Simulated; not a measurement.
# SiHSeO2F: results and run times by method

SiHSeO2F (SMILES O=[Si](F)O[SeH]) has 6 atoms, and is taken here as neutral and with spin multiplicity 1. A run at the r²SCAN-D4/def2-SVP level (97 basis functions) finished in 2.5 s, on 1 thread of an Arm Neoverse V2. Every run below took under ten seconds.

Neighbour distances: Se–O 1.86 Å, Si–F 1.59 Å, Si–O 1.50 to 1.59 Å, Se–H 1.45 Å. Single points, computed with an electronic-structure code. Each run used 1 thread of an Arm Neoverse V2.

| Method | Basis | Energy (hartree) | Wall time | Notes |
| --- | --- | --- | --- | --- |
| r²SCAN-D4 | def2-SVP (97 functions) | −2941.27335 | 2.5 s | no search from other starts |
| HF | STO-3G (43 functions) | −2905.38487 | 0.34 s |  |

No ratio is drawn from the two times, since the runs differ in settings.

The r²SCAN-D4/def2-SVP run was launched with `dft run input.yaml --threads 1 --pin off --max-ram 2610MiB --events-out events.jsonl --progress --plain --runs-dir runs`.

Times are wall-clock times, each measured once on a shared host, where other jobs can slow it. The times of the program are those of a development build of December 2026. Unless noted, its times include a search for a lower state from other starts. The results hold for the settings shown, and need not be converged.
